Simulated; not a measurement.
# C2H3LiO2: results and run times by method

C2H3LiO2 has 8 atoms, and is taken here as neutral and with spin multiplicity 1. A geometry optimisation at the BHLYP/6-31G* level (81 basis functions) finished in 1.9 min, on 1 thread of an Intel Xeon at 2.7 GHz. Every run below took under five minutes.

Neighbour distances at the start include: C–O 1.39 to 1.40 Å, C–C 1.34 Å, Li–C 1.88 to 2.45 Å, O–H 0.96 Å. Geometry optimisation, run with an electronic-structure code. Settings: 6-31G* (81 functions). BHLYP took 1.9 min on 1 thread of an Intel Xeon at 2.7 GHz. Result: energy −235.78229 hartree, dipole 5.60 D.

Neighbour distances at the start include: C–O 1.38 to 1.39 Å, C–C 1.37 Å, Li–C 1.88 to 2.20 Å, O–H 0.97 Å. Geometry optimisation, computed with an electronic-structure code. Settings: def2-SVP (80 functions). PBE-D4 took 75 s on 1 thread of an Arm Neoverse V1. Result: energy −235.46612 hartree, dipole 5.55 D.

The BHLYP/6-31G* run was launched with `dft run input.yaml --threads 1 --pin off --max-ram 2048MiB --backend cpu --events-out ev --progress --plain --runs-dir out`.

Times are wall-clock times, each measured once on a shared host, where other jobs can slow it. The times of the program are those of a development build of December 2026. Unless noted, its times include a search for a lower state from other starts. Results belong to these settings; their convergence is not shown here.
